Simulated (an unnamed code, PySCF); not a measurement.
# What PBE and CCSD(T) cost for Si2PH7

Si2PH7 (SMILES [SiH3]P[SiH3]) has 10 atoms, and is taken here as neutral and with spin multiplicity 1. A run at the CCSD(T)/def2-TZVP level (153 basis functions) needed 11 s in the unnamed code, on 2 threads of an Arm Neoverse V2.

Neighbour distances: Si–P 2.25 Å, P–H 1.42 Å, Si–H 1.49 Å. Single points, run with PySCF 2.14.0. Hardware for each run: 1 thread of an Arm Neoverse V2.

| Method | Basis | Energy (hartree) | Correlation energy (hartree) | HOMO–LUMO gap (eV) | Dipole (D) | Notes |
| --- | --- | --- | --- | --- | --- | --- |
| HF | def2-SVP (89 functions) | −922.38810 | – | 13.61 | 0.88 | also forces |
| B3LYP | 6-31G* (71 functions) | −924.54981 | – | 7.14 | 0.88 | Cartesian functions; also forces |
| PBE0 | def2-SVP (89 functions) | −923.87070 | – | 7.78 | 0.83 | also forces |
| ωB97X | def2-SVP (89 functions) | −924.23672 | – | 12.08 | 0.87 | also forces |
| B2PLYP | def2-SVP (89 functions) | −923.84379 | – | – | – | 15 frozen orbitals |
| MP2 | def2-SVP (89 functions) | −922.71845 | −0.33035 | – | – | 15 frozen orbitals; also forces |

Another geometry was used too. Neighbour distances: Si–P 2.28 Å, P–H 1.43 Å, Si–H 1.49 Å. Single points, computed with the unnamed code. Each run used 2 threads of an Arm Neoverse V2.

| Method | Basis | Energy (hartree) | Correlation energy (hartree) | HOMO–LUMO gap (eV) | Dipole (D) | Wall time | Notes |
| --- | --- | --- | --- | --- | --- | --- | --- |
| PBE0 | def2-TZVPD (192 functions) | −924.19414 | – | 7.21 | 0.63 | 4.5 s | also forces |
| CCSD(T) | def2-TZVP (153 functions) | −923.19021 | −0.47719 | – | – | 11 s | 15 frozen orbitals |

No cost ratio is given, since the runs differ in settings.

Neighbour distances at the start: Si–P 2.28 Å, P–H 1.44 Å, Si–H 1.50 to 1.51 Å. Geometry optimisations, computed with the unnamed code. Settings: def2-SVP (89 functions). Each one ran with 1 thread of an Intel Xeon Platinum 8259CL (Cascade Lake).

| Method | Energy (hartree) | Dipole (D) | Wall time |
| --- | --- | --- | --- |
| PBE-D4 | −923.78121 | 0.74 | 14 s |
| ωB97X-V | −924.10499 | 0.87 | 71 s |

No ratio is drawn from the two times, because of possibly different numbers of steps.

The CCSD(T)/def2-TZVP run was launched with `dft run input.yaml --threads 2 --pin off --max-ram 4350MiB --events-out events.jsonl --progress --plain --runs-dir runs`.

Each time is the wall time of a single run on a host shared with other jobs, which makes it rough. The times of the unnamed code are those of a development build of December 2026. Unless noted, its times include a search for a lower state from other starts. Results belong to these settings; their convergence is not shown here.
